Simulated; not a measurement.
# LuGa2N3: results and run times by method

The system is a crystal of composition LuGa2N3. A run at the r²SCAN level (6 atoms, 12×12×12 k mesh) took 42 s, on 2 threads of an Arm Neoverse V1. Every run below took under a minute.

Cell: 6 atoms, space group I4/mmm, edges of 6.779 Å, angles of 152.6°, 152.6° and 39.2°, 11.01 Å³ per atom. Single points with forces, stress and bands on a path, computed with an electronic-structure code. Settings: a 12×12×12 k mesh; no spin polarisation. Hardware for each run: 2 threads of an Arm Neoverse V1.

| Method | Basis | Gap (eV) | Pressure (GPa) | Largest force (eV/Å) | Wall time |
| --- | --- | --- | --- | --- | --- |
| PBE | PAW, 420 eV | 0.40 | 5.8 | 0.136 | 19 s |
| r²SCAN | PAW, 500 eV | 0.81 | 0.0 | 0.002 | 42 s |

No ratio is drawn from the two times, since the runs differ in settings.

The r²SCAN run was launched with `dft run input.yaml --threads 2 --pin off --max-ram 3686MiB --backend cpu --events-out ev --progress --plain --runs-dir out`.

Each time is the wall time of a single run on a host shared with other jobs, which makes it rough. The program was a development build of December 2026, and later builds may differ in speed. Gaps are read on the k mesh, which can miss the band edges. Results belong to these settings; their convergence is not shown here.
